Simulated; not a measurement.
# C2H9AlOSi: results and run times by method

C2H9AlOSi has 14 atoms, and is taken here as neutral and with spin multiplicity 1. A run at the CCSD(T)/def2-TZVPP level (303 basis functions) took 15 min, on 4 threads of an Arm Neoverse V1.

Neighbour distances include: Si–O 1.67 Å, Al–O 1.94 Å, Al–C 1.95 Å, C–O 1.54 Å. Single points, computed with an electronic-structure code. Hardware for each run: 4 threads of an Arm Neoverse V1.

| Method | Basis | Energy (hartree) | Correlation energy (hartree) | HOMO–LUMO gap (eV) | Dipole (D) | Wall time | Notes |
| --- | --- | --- | --- | --- | --- | --- | --- |
| LDA | def2-TZVPP (303 functions) | −685.31317 | – | 4.42 | – | 1.9 s |  |
| revPBE-D4 | def2-TZVPP (303 functions) | −688.72043 | – | 4.66 | – | 3.4 s |  |
| B97M-V | def2-TZVPP (303 functions) | −688.71488 | – | 5.12 | – | 13 s |  |
| r²SCAN-D4 | def2-TZVPP (303 functions) | −688.71987 | – | 5.21 | 2.47 | 7.0 s | also forces |
| HSE06-D4 | def2-TZVPP (303 functions) | −688.42274 | – | 5.92 | – | 4.6 s |  |
| LC-ωPBE | def2-TZVPP (303 functions) | −688.59467 | – | 11.55 | – | 3.8 s |  |
| PBE0-D4 | def2-TZVPP (303 functions) | −688.44509 | – | 6.70 | – | 4.2 s |  |
| PBE-QIDH | def2-TZVPP (303 functions) | −688.24594 | – | – | – | 8.5 s | 13 frozen orbitals |
| MP2 | def2-QZVPP (581 functions) | −687.66356 | −0.85302 | – | – | 37 s | 13 frozen orbitals |
| RPA@PBE | def2-TZVPP (303 functions) | −688.10773 | −1.38897 | – | – | 8.0 s | 13 frozen orbitals |
| CCSD(T) | def2-TZVPP (303 functions) | −687.67243 | −0.88635 | – | – | 15 min | 13 frozen orbitals |

At the same numerical settings on the same kind of machine, PBE-QIDH/def2-TZVPP took about 4.5 times as long as LDA/def2-TZVPP, RPA@PBE/def2-TZVPP about 4.2 times and CCSD(T)/def2-TZVPP about 470 times. No ratio to LDA/def2-TZVPP is drawn for r²SCAN-D4/def2-TZVPP or MP2/def2-QZVPP, since the runs differ in settings.

The CCSD(T)/def2-TZVPP run was launched with `dft run in.yaml --threads 4 --pin off --events-out ev --progress --plain --max-ram 10444MiB`.

Each time is the wall time of a single run on a host shared with other jobs, which makes it rough. The times of the program are those of a development build of December 2026. Unless noted, its times include a search for a lower state from other starts. The results hold for the settings shown, and need not be converged.
